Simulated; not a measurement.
BSiPH at 12 levels of theory: results, times and hardware

BSiPH has 4 atoms, and is taken here as neutral and with spin multiplicity 4, which need not be its ground state. A run at the CCSDT(Q)/cc-pVDZ level (55 basis functions) needed 6.3 min, on 1 thread of an AMD EPYC.

Neighbour distances: B–P 1.76 Å, B–Si 1.91 Å, Si–H 1.49 Å. Single points, run with an electronic-structure code. Settings: cc-pVDZ (55 functions); unrestricted. Each run used 1 thread of an AMD EPYC.

Method    Energy (hartree)  Correlation energy (hartree)  Wall time  Notes
PBE       −655.78727        –                             14 s
r²SCAN    −656.06815        –                             28 s
HF        −654.81892        –                             6.5 s
HSE06     −655.83230        –                             20 s
PBE0      −655.84703        –                             14 s
ωB97M-V   −656.07025        –                             60 s
B2PLYP    −655.84099        –                             17 s       11 frozen orbitals
MP2       −655.02946        −0.21054                      16 s       11 frozen orbitals; also forces
RPA@PBE   −655.22657        −0.44442                      18 s       11 frozen orbitals
CCSD(T)   −655.09193        −0.27301                      46 s       11 frozen orbitals
CCSDT(Q)  −655.09582        −0.27690                      6.3 min    11 frozen orbitals

No ratio to PBE is drawn for the higher levels, because of different settings or searches for a lower state. ⟨S²⟩ of the unrestricted determinant reaches 4.06, against 3.75 for a pure spin state. CCSDT(Q) lies 3.89 millihartree below CCSD(T). The T1 diagnostic reaches 0.057, so coupled cluster is less dependable here than usual.

Another geometry was used too. Neighbour distances: B–P 1.81 Å, B–Si 1.90 Å, Si–H 1.48 Å. The geometry need not be a minimum. Single points, computed with an electronic-structure code. Each one ran with 1 thread of an AMD EPYC.

Method          Basis                   Energy (hartree)  Wall time  Notes
PBE             cc-pVDZ (55 functions)  −655.78742        13 s       unrestricted
SC-NEVPT2(7,7)  STO-3G (24 functions)   −647.38492        7.5 s      frozen core; restricted open-shell; density fitting

No ratio is drawn from the two times, since the runs differ in settings.

The CCSDT(Q)/cc-pVDZ run was launched with:
    dft run in.yaml --threads 1 --pin off --events-out ev --progress --plain --max-ram 2393MiB

Times are wall-clock times, each measured once on a host shared with other jobs, which makes it rough. The times of the program are those of a development build of December 2026. Unless noted, its times include a search for a lower state from other starts. Results belong to these settings; their convergence is not shown here.
